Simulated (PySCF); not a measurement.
# C9H21ClS2Si at 2 levels of theory: results, times and hardware

C9H21ClS2Si (SMILES CCCCS[Si](C)(Cl)SCCCC) has 34 atoms, and is taken here as neutral and with spin multiplicity 1. An NMR calculation at the PBE0/pcSseg-1 level (354 basis functions) finished in 2.3 min in PySCF, on 2 threads of an Intel Xeon Platinum 8259CL (Cascade Lake). Every run below took under five minutes.

Neighbour distances include: Si–Cl 2.08 Å, Si–S 2.13 to 2.14 Å, C–S 1.83 Å, Si–C 1.86 Å. NMR calculations, run with PySCF 2.14.0 (with in-house routines). Settings: pcSseg-1 (354 functions); density fitting. Each run used 2 threads of an Intel Xeon Platinum 8259CL (Cascade Lake).
- PBE: 2.9 min; mean C shielding 151.6 ppm, mean H shielding 29.82 ppm, HOMO–LUMO gap 5.16 eV
- PBE0: 2.3 min; mean C shielding 157.8 ppm, mean H shielding 29.95 ppm, HOMO–LUMO gap 7.31 eV

No cost ratio is given, since the runs differ in settings.

Times are wall-clock times, each measured once on a shared host, where other jobs can slow it. Results belong to these settings; their convergence is not shown here.
